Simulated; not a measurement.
# What PBE and PBE0 cost for C12H14F2I3NO5S

C12H14F2I3NO5S (SMILES C[N+](C)(C)C.O=C(Oc1c(I)cc(I)cc1I)C(F)(F)S(=O)(=O)[O-]) has 38 atoms, and is taken here as neutral and with spin multiplicity 3, which need not be its ground state. A run at the PBE0-D4/def2-TZVP level (891 basis functions) needed 46 s, on one NVIDIA H100 GPU and 2 threads of an AMD EPYC 7R13 (Zen 3). Every run below took under a minute.

Neighbour distances include: C–I 2.10 to 2.12 Å, S–O 1.48 to 1.52 Å, C–S 1.92 Å, C–F 1.35 to 1.37 Å. No bond of normal length joins C4H12N and C8H2F2I3O5S, which come within 1.96 Å. Single points, computed with an electronic-structure code. Settings: def2-TZVP (891 functions); unrestricted; no search from other starts; density fitting; core potential. Hardware for each run: one NVIDIA H100 GPU and 2 threads of an AMD EPYC 7R13 (Zen 3).

| Method | Energy (hartree) | Wall time | Notes |
| --- | --- | --- | --- |
| PBE-D4 | −2386.51420 | 36 s | started from an earlier run |
| PBE0-D4 | −2386.59973 | 46 s |  |

No cost ratio is given, since the runs differ in settings.

The PBE0-D4 run was launched with `dft run in.yaml --threads 2 --pin off --events-out ev --progress --plain --max-ram 32768MiB --backend cuda --devices 0, --max-vram 18GiB`.

Times are wall-clock times, each measured once on a shared host, where other jobs can slow it. Other jobs may have used the GPU too. The program was a development build of December 2026, and later builds may differ in speed. The results hold for the settings shown, and need not be converged.
